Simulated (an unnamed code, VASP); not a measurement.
# LuAgO2 at 6 levels of theory: results, times and hardware

The system is a crystal of composition LuAgO2. A run at the G₀W₀@LDA level (4 atoms, 4×4×4 k mesh) took 37 min in VASP, with 1 MPI rank on an Intel Xeon.

Cell: 4 atoms, space group R-3m, edges of 6.535 Å, angles of 30.2°, 15.60 Å³ per atom. Single points, computed with VASP 6.6.1. Settings: no spin polarisation.

| Method | Basis | k mesh | Gap (eV) | Pressure (GPa) | Largest force (eV/Å) | Wall time | Hardware | Notes |
| --- | --- | --- | --- | --- | --- | --- | --- | --- |
| PBE | PAW (Ag, Lu, O), 600 eV | 4×4×4 | 2.12 | 4.1 | 0.164 | 1.9 min | 1 MPI rank, AMD EPYC (Zen 5) | also forces, stress and fields on a grid |
| r²SCAN | PAW (Ag, Lu, O), 520 eV | 8×8×8 | 2.48 | 0.8 | 0.123 | 20 min | 1 MPI rank, AMD EPYC 9R45 (Zen 5) | also forces, stress and fields on a grid |
| G₀W₀@LDA | PAW (Ag_GW, Lu, O_GW), 500 eV | 4×4×4 | 3.67 | – | – | 37 min | 1 MPI rank, Intel Xeon | 59 bands; screening to 60 eV; PRECFOCK = Fast |
| G₀W₀@r²SCAN | PAW (Ag_GW, Lu, O_GW), 500 eV | 4×4×4 | 3.96 | – | – | 46 min | 1 MPI rank, AMD EPYC (Zen 5) | 106 bands; screening to 150 eV; PRECFOCK = Fast |

No ratio to PBE is drawn for r²SCAN, G₀W₀@LDA or G₀W₀@r²SCAN, since the runs differ in hardware or settings. The 3.67 eV of G₀W₀@LDA is a quasiparticle gap; its starting point has 2.06 eV. The time of r²SCAN includes a first step with PBE, which took 3.8 min. Of the 46 min for G₀W₀@r²SCAN, the GW step itself took 32 min.

The cell is the same as above. Single points with forces and stress, run with the unnamed code. Settings: no spin polarisation.

| Method | Basis | k mesh | Gap (eV) | Pressure (GPa) | Largest force (eV/Å) | Hardware | Notes |
| --- | --- | --- | --- | --- | --- | --- | --- |
| PBE | PAW, 420 eV | 6×6×6 | 2.12 | 3.4 | 0.074 | 4 threads, Arm Neoverse V1 | also fields on a grid |
| r²SCAN | PAW, 500 eV | 8×8×8 | 2.48 | 0.0 | 0.000 | 2 threads, Arm Neoverse N1 | also bands on a path and fields on a grid |
| PBE0 | PAW, 420 eV | 6×6×6 | 4.22 | 1.5 | 0.106 | 2 threads, Arm Neoverse N1 | also bands on a path |

No ratio to PBE is drawn for r²SCAN or PBE0, since the runs differ in hardware and settings. The gap is 2.10 eV wider with PBE0 than with PBE.

Starting cell: 4 atoms, space group R-3m, edges of 6.567 Å, angles of 30.4°, 16.06 Å³ per atom. Relaxations of cell and atoms, run with the unnamed code. Settings: an 8×8×8 k mesh; no spin polarisation. Each run used 2 threads of an Arm Neoverse N1.

| Method | Basis | Relaxed volume (Å³/atom) | Gap (eV) |
| --- | --- | --- | --- |
| PBEsol | PAW, 420 eV | 15.35 | 2.15 |
| r²SCAN | PAW, 500 eV | 15.60 | 2.48 |

Each step of the G₀W₀@LDA run was launched with `mpirun -np 1 vasp_std > vasp.out`.

Each time is the wall time of a single run on a shared host, where other jobs can slow it. Gaps are read on the k mesh, which can miss the band edges. The results hold for the settings shown, and need not be converged.
